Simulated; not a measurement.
# VAs: results and run times by method

The system is a crystal of composition VAs. A run at the r²SCAN level (8 atoms, 6×6×6 k mesh) took 19 s, on 1 thread of an Intel Xeon 6975P-C (Granite Rapids). Every run below took under a minute.

Cell: 8 atoms, space group P2_13, edges of 4.871 Å, angles of 90°, 14.45 Å³ per atom. Single points with forces and stress, computed with an electronic-structure code. Settings: no spin polarisation. Each run used 1 thread of an Intel Xeon 6975P-C (Granite Rapids).
- PBE (plane waves to 420 eV with PAW; 4×4×4 mesh): 3.6 s; no gap, pressure 0.1 GPa, largest force 0.019 eV/Å
- r²SCAN (plane waves to 500 eV with PAW; 6×6×6 mesh): 19 s; no gap, pressure −2.8 GPa, largest force 0.128 eV/Å

No ratio is drawn from the two times, since the runs differ in settings.

The r²SCAN run was launched with `dft run input.yaml --threads 1 --pin off --max-ram 2560MiB --backend cpu --events-out ev --progress --plain --runs-dir out`.

Each time is the wall time of a single run on a shared host, where other jobs can slow it. The program was a development build of December 2026, and later builds may differ in speed. Results belong to these settings; their convergence is not shown here.
